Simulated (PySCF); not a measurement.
What ωB97X-D and PBE0 cost for C6H14N2Si2

C6H14N2Si2 (SMILES CN(C)[SiH]1C=C[SiH](N)C=C1) has 24 atoms, and is taken here as neutral and with spin multiplicity 1. An NMR calculation at the PBE0/pcSseg-1 level (254 basis functions) needed 2.0 min in PySCF, on 1 thread of an Arm Neoverse N1. Every run below took under five minutes.

Neighbour distances include: Si–N 1.73 to 1.74 Å, Si–C 1.87 to 1.88 Å, C–N 1.44 Å, C–C 1.35 Å. NMR calculations, computed with PySCF 2.14.0 (with in-house routines). Settings: pcSseg-1 (254 functions); density fitting. Each one ran with 1 thread of an Arm Neoverse N1.

Method   Mean C shielding (ppm)  Mean H shielding (ppm)  HOMO–LUMO gap (eV)  Wall time  Notes
PBE0     64.0                    27.34                   4.98                2.0 min    continuum solvent, water
ωB97X-D  64.5                    27.63                   8.64                2.5 min

No ratio is drawn from the two times, since the runs differ in settings.

Each time is the wall time of a single run on a shared host, where other jobs can slow it. Results belong to these settings; their convergence is not shown here.
